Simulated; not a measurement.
# Timings for MnCu: PBE, HSE06 and more

The system is a crystal of composition MnCu. A run at the HSE06 level (2 atoms, 6×6×6 k mesh) finished in 83 s, on 1 thread of an Arm Neoverse V1. Every run below took under five minutes.

Cell: 2 atoms, space group Pm-3m, edges of 2.985 Å, angles of 90°, 13.30 Å³ per atom. Single points with forces and stress, computed with an electronic-structure code. Hardware for each run: 1 thread of an Arm Neoverse V1.

| Method | Basis | k mesh | Gap (eV) | Pressure (GPa) | Net moment (μB) | Wall time | Notes |
| --- | --- | --- | --- | --- | --- | --- | --- |
| PBE | PAW, 420 eV | 14×14×14 | none | −20.9 | – | 3.1 s | no spin polarisation |
| r²SCAN | PAW, 500 eV | 14×14×14 | none | −26.8 | – | 11 s | no spin polarisation |
| HSE06 | PAW, 420 eV | 6×6×6 | none | 9.7 | 4.38 | 83 s | spin-polarised; also populations |

No ratio to PBE is drawn for r²SCAN or HSE06, since the runs differ in settings.

The HSE06 run was launched with `dft run input.yaml --threads 1 --pin off --max-ram 2560MiB --backend cpu --events-out ev --progress --plain --runs-dir out`.

Times are wall-clock times, each measured once on a shared host, where other jobs can slow it. The times of the program are those of a development build of December 2026. Some runs may not have reached the lowest state. Results belong to these settings; their convergence is not shown here.
